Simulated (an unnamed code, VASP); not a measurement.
# What r²SCAN cost for YTi

The system is a crystal of composition YTi. A relaxation of cell and atoms at the r²SCAN level (2 atoms, 14×14×10 k mesh) finished in 93 s in the unnamed code, on 1 thread of a virtual AMD Turin (Zen 5).

Starting cell: 2 atoms, space group P4/mmm, edges of 3.269, 3.269 and 4.731 Å, angles of 90°, 25.28 Å³ per atom. Relaxation of cell and atoms, computed with the unnamed code. Settings: plane waves to 500 eV with PAW; a 14×14×10 k mesh; no spin polarisation. r²SCAN took 93 s on 1 thread of a virtual AMD Turin (Zen 5). Result: relaxed volume 24.09 Å³/atom, no gap.

Another cell: 2 atoms, space group P4/mmm, edges of 3.212, 3.212 and 4.425 Å, angles of 90°, 22.82 Å³ per atom. Single point with forces and stress, computed with VASP 6.6.1. Settings: plane waves to 520 eV with PAW (Ti_sv, Y_sv); a 14×14×10 k mesh; no spin polarisation; PBEsol with 1 MPI rank on an Intel Xeon 6975P-C (Granite Rapids). Result: no gap, pressure −0.2 GPa.

The r²SCAN run was launched with `dft run input.yaml --threads 1 --pin off --max-ram 2560MiB --backend cpu --events-out ev --progress --plain --runs-dir out`.

Times are wall-clock times, each measured once on a shared host, where other jobs can slow it. The unnamed code was a development build of December 2026, and later builds may differ in speed. The results hold for the settings shown, and need not be converged.
